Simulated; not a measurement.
Mo17HS36 at 4 levels of theory: results, times and hardware

The system is a supercell of composition Mo17HS36 with a charge of −3 per cell. A run at the HSE06 level (54 atoms, 1×1×1 shifted k mesh) took 90 s, on one NVIDIA H100 GPU and 2 threads of an AMD EPYC 7R13 (Zen 3), building on an earlier run. Every run below took under five minutes.

Cell: 54 atoms, edges of 9.367, 9.367 and 12.083 Å, angles of 90°, 90° and 120°, 17.00 Å³ per atom. Single points with forces, run with an electronic-structure code. Settings: a 1×1×1 shifted k mesh; spin-polarised; total moment held. Hardware for each run: one NVIDIA H100 GPU and 2 threads of an AMD EPYC 7R13 (Zen 3).

Method  Basis                         Gap (eV)  Largest force (eV/Å)  Net moment (μB)  Wall time  Notes
LDA     PAW (an earlier set), 420 eV  0.11      0.397                 2.00             17 s
PBE     PAW (an earlier set), 550 eV  0.19      0.017                 2.00             13 s
r²SCAN  PAW (an earlier set), 500 eV  0.31      0.259                 2.00             16 s
HSE06   PAW (an earlier set), 420 eV  –         0.625                 –                90 s       started from an earlier run; also populations, field gradients and analysis of states

No ratio to PBE is drawn for r²SCAN or HSE06, since the runs differ in settings. At one k point in this cell, the results of HSE06 may be off.

Times are wall-clock times, each measured once on a host shared with other jobs, which makes it rough. Other jobs may have used the GPU too. The times of the program are those of a development build of December 2026. With spin, its times can include a search for a lower state. Gaps lie between the cell's highest filled and lowest empty level on the k mesh. The 1×1×1 mesh is coarse, and a denser one would cost more. Results belong to these settings; their convergence is not shown here.
